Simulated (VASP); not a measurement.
# How long does HSE06 take for RuAs2?

The system is a crystal of composition RuAs2. A run at the HSE06 level (6 atoms, 2×2×4 k mesh) needed 15 min in VASP, with 1 MPI rank on an AMD EPYC (Zen 5).

Cell: 6 atoms, space group P4_2/mnm, edges of 5.693, 5.693 and 3.931 Å, angles of 90°, 21.24 Å³ per atom. Single points with forces and stress, run with VASP 6.6.1. Settings: no spin polarisation. Hardware for each run: 1 MPI rank on an AMD EPYC (Zen 5).

| Method | Basis | k mesh | Gap (eV) | Pressure (GPa) | Largest force (eV/Å) | Wall time |
| --- | --- | --- | --- | --- | --- | --- |
| PBE | PAW (As, Ru_pv), 500 eV | 6×6×9 | none | −6.1 | 0.198 | 1.9 min |
| HSE06 | PAW (As, Ru_pv), 400 eV | 2×2×4 | none | −11.1 | 0.228 | 15 min |

No cost ratio is given, since the runs differ in settings. The time of HSE06 includes a first step with PBE, which took 20 s.

Each step of the HSE06 run was launched with `mpirun -np 1 vasp_std > vasp.out`.

Times are wall-clock times, each measured once on a shared host, where other jobs can slow it. The 2×2×4 mesh is coarse, and a denser one would cost more. The results hold for the settings shown, and need not be converged.
